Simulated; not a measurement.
# SiNH6O2Cl at 2 levels of theory: results, times and hardware

SiNH6O2Cl has 11 atoms, and is taken here as neutral and with spin multiplicity 1. A geometry optimisation at the BHLYP/def2-SVP level (108 basis functions) finished in 27 s, on 4 threads of an Arm Neoverse V2. Every run below took under a minute.

Neighbour distances at the start include: Si–O 1.64 Å, Si–N 1.78 Å, Cl–H 1.33 Å, Si–H 1.48 Å. No bond of normal length joins SiNH5O2 and HCl, which come within 2.25 Å. Geometry optimisation, computed with an electronic-structure code. Settings: def2-SVP (108 functions). BHLYP took 27 s on 4 threads of an Arm Neoverse V2. Result: energy −958.13287 hartree, dipole 2.76 D.

Neighbour distances at the start include: Si–O 1.68 Å, Si–N 1.73 Å, Cl–H 1.34 Å, Si–H 1.47 Å. No bond of normal length joins SiNH5O2 and HCl, which come within 1.87 Å. Geometry optimisation, computed with an electronic-structure code. Settings: def2-SVP (108 functions). PBE-D4 took 42 s on 2 threads of an Arm Neoverse V2. Result: energy −957.66841 hartree, dipole 3.27 D.

The BHLYP run was launched with `dft run input.yaml --threads 4 --pin off --max-ram 5120MiB --backend cpu --events-out ev --progress --plain --runs-dir out`.

Times are wall-clock times, each measured once on a shared host, where other jobs can slow it. The times of the program are those of a development build of December 2026. Unless noted, its times include a search for a lower state from other starts. The results hold for the settings shown, and need not be converged.
